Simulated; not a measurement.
Al3H3O6: results and run times by method

Al3H3O6 has 12 atoms, and is taken here with a charge of +1 and with spin multiplicity 2. A run at the CCSD(T)/def2-SVP level (153 basis functions) needed 2.1 min, on 4 threads of an AMD EPYC 9R45 (Zen 5), building on an earlier run. Every run below took under five minutes.

Neighbour distances: Al–O 1.69 to 1.88 Å, O–O 1.59 Å, Al–H 1.56 Å, O–H 0.96 Å. Single points, run with an electronic-structure code. Settings: unrestricted; no search from other starts. Hardware for each run: 4 threads of an AMD EPYC 9R45 (Zen 5).

Method   Basis                      Energy (hartree)  Correlation energy (hartree)  Wall time  Notes
PBE-D4   def2-TZVP (315 functions)  −1179.83768       –                             4.6 s      started from an earlier run
PBE0-D4  def2-TZVP (315 functions)  −1179.85246       –                             40 s
CCSD(T)  def2-SVP (153 functions)   −1177.38706       −1.30849                      2.1 min    21 frozen orbitals; started from an earlier run

No ratio to PBE-D4/def2-TZVP is drawn for PBE0-D4/def2-TZVP or CCSD(T)/def2-SVP, since the runs differ in settings. ⟨S²⟩ of the unrestricted determinant reaches 1.05, against 0.75 for a pure spin state. The T1 diagnostic reaches 0.072, so coupled cluster is less dependable here than usual.

The CCSD(T)/def2-SVP run was launched with:
    dft run in.yaml --threads 4 --pin off --events-out ev --progress --plain --max-ram 4787MiB

Each time is the wall time of a single run on a shared host, where other jobs can slow it. The times of the program are those of a development build of December 2026. The results hold for the settings shown, and need not be converged.
